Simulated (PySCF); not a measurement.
C4H8N2O2Si: results and run times by method

C4H8N2O2Si (SMILES [SiH3]OCOc1cn[nH]c1) has 17 atoms, and is taken here as neutral and with spin multiplicity 1. An NMR calculation at the PBE0/pcSseg-1 level (200 basis functions) finished in 29 s in PySCF, on 1 thread of an Arm Neoverse V2. Every run below took under a minute.

Neighbour distances include: Si–O 1.69 Å, C–O 1.36 to 1.41 Å, N–N 1.33 Å, C–N 1.33 to 1.36 Å. NMR calculations, computed with PySCF 2.14.0 (with in-house routines). Settings: pcSseg-1 (200 functions); density fitting; continuum solvent, benzene. Hardware for each run: 1 thread of an Arm Neoverse V2.

Method  Mean C shielding (ppm)  Mean H shielding (ppm)  HOMO–LUMO gap (eV)  Wall time
PBE     56.6                    25.02                   4.82                21 s
PBE0    59.6                    25.11                   6.91                29 s

With matching settings and hardware, PBE0 took about 1.4 times as long as PBE.

Each time is the wall time of a single run on a host shared with other jobs, which makes it rough. Results belong to these settings; their convergence is not shown here.
